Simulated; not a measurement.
Timings for WN2: PBE, HSE06 and more

The system is a crystal of composition WN2. A run at the HSE06 level (6 atoms, 6×6×2 k mesh) took 47 s, on 4 threads of an Arm Neoverse V1. Every run below took under a minute.

Cell: 6 atoms, space group P6_3/mmc, edges of 2.916, 2.916 and 7.747 Å, angles of 90°, 90° and 120°, 9.51 Å³ per atom. Single points with forces and stress, run with an electronic-structure code. Settings: no spin polarisation. Each one ran with 4 threads of an Arm Neoverse V1.

Method   Basis        k mesh   Gap (eV)  Pressure (GPa)  Largest force (eV/Å)  Wall time  Notes
PBE      PAW, 420 eV  12×12×4  1.32      5.8             0.119                 3.9 s      also bands on a path
r²SCAN   PAW, 500 eV  12×12×4  1.46      0.0             0.001                 6.0 s      also bands on a path
HSE06    PAW, 420 eV  6×6×2    2.19      −5.7            0.055                 47 s       also bands on a path and fields on a grid
LC-ωPBE  PAW, 420 eV  6×6×2    5.96      −12.3           0.311                 18 s
PBE0     PAW, 420 eV  6×6×2    2.85      −5.5            0.047                 36 s       also bands on a path

No ratio to PBE is drawn for the higher levels, since the runs differ in settings.

Starting cell: 6 atoms, space group P6_3/mmc, edges of 2.923, 2.923 and 7.761 Å, angles of 90°, 90° and 120°, 9.57 Å³ per atom. Relaxations of cell and atoms, run with an electronic-structure code. Settings: a 12×12×4 k mesh; no spin polarisation. Hardware for each run: 1 thread of an Intel Xeon at 2.7 GHz.

Method  Basis        Relaxed volume (Å³/atom)  Gap (eV)  Wall time  Notes
PBE     PAW, 420 eV  9.65                      1.27      46 s       also fields on a grid
r²SCAN  PAW, 500 eV  9.51                      1.46      55 s

No cost ratio is given, since the runs differ in settings.

The HSE06 run was launched with:
    dft run input.yaml --threads 4 --pin off --max-ram 5529MiB --backend cpu --events-out ev --progress --plain --runs-dir out

Each time is the wall time of a single run on a host shared with other jobs, which makes it rough. The program was a development build of December 2026, and later builds may differ in speed. Gaps are read on the k mesh, which can miss the band edges. The results hold for the settings shown, and need not be converged.
